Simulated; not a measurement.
# Timings for MnCl5F: PBE, MP2 and more

MnCl5F has 7 atoms, and is taken here with a charge of −4 and with spin multiplicity 6, which need not be its ground state. A run at the MP2/def2-SVPD level (192 basis functions) finished in 4.9 s, on 4 threads of an Arm Neoverse V1, building on an earlier run.

Neighbour distances: Mn–Cl 2.22 Å, Mn–F 1.82 Å. No bond of normal length joins its 5 pieces, which come within 15.78 Å. Single points, run with an electronic-structure code. Settings: unrestricted; no search from other starts. Each run used 4 threads of an Arm Neoverse V1.
- PBE-D4 (def2-SVPD, 192 functions; started from an earlier run): 12 s; energy −3549.96299 hartree
- r²SCAN-D4 (def2-TZVPD, 318 functions; started from an earlier run): 2.6 min; energy −3552.02952 hartree
- HF (6-31G, 101 functions): 1.4 s; energy −3546.70523 hartree
- B3LYP-D4 (6-31G, 101 functions): 17 s; energy −3551.90924 hartree
- PBE0-D4 (def2-SVPD, 192 functions; started from an earlier run): 35 s; energy −3550.15531 hartree
- MP2 (def2-SVPD, 192 functions; 31 frozen orbitals; started from an earlier run): 4.9 s; energy −3547.31506 hartree, correlation energy −1.21027 hartree

On like hardware and at like settings, B3LYP-D4/6-31G took about 12 times as long as HF/6-31G. No ratio to HF/6-31G is drawn for PBE0-D4/def2-SVPD or MP2/def2-SVPD, since the runs differ in settings. The highest filled level lies above zero in at least one run, where the extra charge is then held only by the finite basis.

The MP2/def2-SVPD run was launched with `dft run in.yaml --threads 4 --pin off --events-out ev --progress --plain --max-ram 4787MiB`.

Each time is the wall time of a single run on a shared host, where other jobs can slow it. The times of the program are those of a development build of December 2026. Results belong to these settings; their convergence is not shown here.
